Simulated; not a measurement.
# C4H10Si: results and run times by method

C4H10Si (SMILES C=C([SiH3])CC) has 15 atoms, and is taken here as neutral and with spin multiplicity 1. A run at the CCSD(T)/def2-TZVPP level (306 basis functions) finished in 6.0 min, on 4 threads of an Intel Xeon Platinum 8488C (Sapphire Rapids). Every run below took under ten minutes.

Neighbour distances: Si–C 1.87 Å, C–C 1.33 to 1.52 Å, Si–H 1.49 Å, C–H 1.09 to 1.10 Å. Single points, computed with an electronic-structure code. Each run used 4 threads of an Intel Xeon Platinum 8488C (Sapphire Rapids).

| Method | Basis | Energy (hartree) | Correlation energy (hartree) | HOMO–LUMO gap (eV) | Dipole (D) | Wall time | Notes |
| --- | --- | --- | --- | --- | --- | --- | --- |
| BLYP-D4 | def2-TZVPP (306 functions) | −447.90287 | – | 5.22 | – | 1.9 s |  |
| revPBE-D4 | def2-TZVPP (306 functions) | −447.90087 | – | 5.26 | – | 1.8 s |  |
| B97M-V | def2-TZVPP (306 functions) | −447.90853 | – | 5.69 | – | 6.0 s |  |
| r²SCAN-D4 | def2-TZVPP (306 functions) | −447.84904 | – | 5.64 | 0.90 | 3.4 s | also forces |
| HSE06-D4 | def2-TZVPP (306 functions) | −447.64485 | – | 6.55 | – | 2.8 s |  |
| PBE0-D4 | def2-TZVPP (306 functions) | −447.66253 | – | 7.34 | – | 2.6 s |  |
| r²SCANh-D4 | def2-TZVPP (306 functions) | −447.84246 | – | 6.42 | – | 3.8 s |  |
| PBE-QIDH | def2-TZVPP (306 functions) | −447.54657 | – | – | – | 5.5 s | 9 frozen orbitals |
| MP2 | def2-QZVPP (598 functions) | −447.14818 | −0.85914 | – | – | 26 s | 9 frozen orbitals |
| RPA@PBE | def2-TZVPP (306 functions) | −447.62265 | −1.40502 | – | – | 4.8 s | 9 frozen orbitals |
| CCSD(T) | def2-TZVPP (306 functions) | −447.17743 | −0.90472 | – | – | 6.0 min | 9 frozen orbitals |

On like hardware and at like settings, PBE-QIDH/def2-TZVPP took about 2.9 times as long as BLYP-D4/def2-TZVPP, RPA@PBE/def2-TZVPP about 2.5 times and CCSD(T)/def2-TZVPP about 190 times. No ratio to BLYP-D4/def2-TZVPP is drawn for r²SCAN-D4/def2-TZVPP or MP2/def2-QZVPP, since the runs differ in settings.

The CCSD(T)/def2-TZVPP run was launched with `dft run in.yaml --threads 4 --pin off --events-out ev --progress --plain --max-ram 10444MiB`.

Times are wall-clock times, each measured once on a host shared with other jobs, which makes it rough. The program was a development build of December 2026, and later builds may differ in speed. Unless noted, its times include a search for a lower state from other starts. Results belong to these settings; their convergence is not shown here.
